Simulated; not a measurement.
# How long does r²SCAN take for La8Ga8AlO24?

The system is a supercell of composition La8Ga8AlO24 with a charge of +2 per cell. A run at the r²SCAN level (41 atoms, 1×1×1 shifted k mesh) finished in 48 s, on 7 threads of an Arm Neoverse V2.

Starting cell: 41 atoms, edges of 7.729 Å, angles of 90°, 11.26 Å³ per atom. Relaxation of the atoms, run with an electronic-structure code. Further output: populations. Settings: plane waves to 420 eV with PAW; a 1×1×1 shifted k mesh; spin-polarised; symmetry off. PBEsol took 3.7 min on 7 threads of an Arm Neoverse V2. Result: gap 0.81 eV, net moment 1.00 μB.

Cell: 41 atoms, edges of 7.729 Å, angles of 90°, 11.26 Å³ per atom. Its atoms' positions may differ from those above. Single point with forces, populations and analysis of states, computed with an electronic-structure code. Settings: plane waves to 500 eV with PAW; a 1×1×1 shifted k mesh; spin-polarised; symmetry off. r²SCAN took 48 s on 7 threads of an Arm Neoverse V2. Result: gap 1.33 eV, largest force 0.316 eV/Å, net moment 1.00 μB.

The r²SCAN run was launched with `dft run in.yaml --threads 7 --pin off --max-ram 13300MiB --runs-dir r --events-out ev --progress --plain`.

Times are wall-clock times, each measured once on a host shared with other jobs, which makes it rough. The program was a development build of December 2026, and later builds may differ in speed. With spin, its times can include a search for a lower state. Gaps lie between the cell's highest filled and lowest empty level on the k mesh. The 1×1×1 mesh is coarse, and a denser one would cost more. The results hold for the settings shown, and need not be converged.
